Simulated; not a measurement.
# Timings for B2S: PBE, MP2 and more

B2S has 3 atoms, and is taken here with a charge of +1 and with spin multiplicity 2. A run at the MP2/def2-QZVPP level (184 basis functions) finished in 38 s, on 1 thread of an Arm Neoverse V1.

Neighbour distances: B–S 1.84 Å. Single points, run with an electronic-structure code. Settings: def2-QZVPP (184 functions); unrestricted.

| Method | Energy (hartree) | Correlation energy (hartree) | Wall time | Hardware | Notes |
| --- | --- | --- | --- | --- | --- |
| BLYP | −447.39980 | – | 16 s | 1 thread, Arm Neoverse V2 |  |
| PBE | −447.15526 | – | 14 s | 1 thread, Arm Neoverse V2 |  |
| B97M-V | −447.32471 | – | 43 s | 1 thread, Arm Neoverse V2 |  |
| r²SCAN | −447.34229 | – | 21 s | 1 thread, Arm Neoverse V2 |  |
| HF | −446.46044 | – | 27 s | 1 thread, Arm Neoverse V2 |  |
| B3LYP | −447.42121 | – | 11 s | 1 thread, Arm Neoverse V2 |  |
| PBE0 | −447.18291 | – | 9.0 s | 1 thread, Arm Neoverse V2 |  |
| ωB97M-V | −447.35139 | – | 37 s | 1 thread, Arm Neoverse V2 |  |
| B2PLYP | −447.22629 | – | 46 s | 1 thread, Arm Neoverse V2 | 7 frozen orbitals |
| MP2 | −446.73959 | −0.27915 | 38 s | 1 thread, Arm Neoverse V1 | 7 frozen orbitals |

No ratio to PBE is drawn for the higher levels, because of different hardware or searches for a lower state. ⟨S²⟩ of the unrestricted determinant reaches 1.32, against 0.75 for a pure spin state.

The MP2 run was launched with `dft run in.yaml --threads 1 --pin off --events-out ev --progress --plain --max-ram 1843MiB`.

Each time is the wall time of a single run on a shared host, where other jobs can slow it. The program was a development build of December 2026, and later builds may differ in speed. Unless noted, its times include a search for a lower state from other starts. Results belong to these settings; their convergence is not shown here.
